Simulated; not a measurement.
# What PBE0 and CCSD(T) cost for CH4O2SW

CH4O2SW (SMILES [CH3][W](=[O])([OH])=[S]) has 9 atoms, and is taken here as neutral and with spin multiplicity 3, which need not be its ground state. A run at the CCSD(T)/def2-SVP level (112 basis functions) needed 58 s, on 2 threads of an Intel Xeon 6975P-C (Granite Rapids). Every run below took under a minute.

Neighbour distances include: W–S 2.36 Å, W–O 1.70 to 1.90 Å, W–C 2.10 Å, O–H 0.96 Å. Single points, computed with an electronic-structure code. Settings: unrestricted; core potential. Hardware for each run: 2 threads of an Intel Xeon 6975P-C (Granite Rapids).

| Method | Basis | Energy (hartree) | Correlation energy (hartree) | Wall time | Notes |
| --- | --- | --- | --- | --- | --- |
| MP2 | def2-TZVPP (247 functions) | −655.29735 | −1.27768 | 37 s | 8 frozen orbitals |
| CCSD(T) | def2-SVP (112 functions) | −654.62715 | −1.01216 | 58 s | 8 frozen orbitals |

No cost ratio is given, since the runs differ in settings.

Another geometry was used too. Neighbour distances include: W–S 2.14 Å, W–O 1.70 to 1.87 Å, W–C 2.10 Å, O–H 0.96 Å. Single point, computed with an electronic-structure code. Settings: def2-TZVPD (242 functions); unrestricted; core potential. PBE0 took 27 s on 2 threads of an Intel Xeon 6975P-C (Granite Rapids). Result: energy −656.03472 hartree.

The CCSD(T)/def2-SVP run was launched with `dft run input.yaml --threads 2 --pin off --max-ram 5220MiB --events-out events.jsonl --progress --plain --runs-dir runs`.

Times are wall-clock times, each measured once on a shared host, where other jobs can slow it. The times of the program are those of a development build of December 2026. Unless noted, its times include a search for a lower state from other starts. The results hold for the settings shown, and need not be converged.
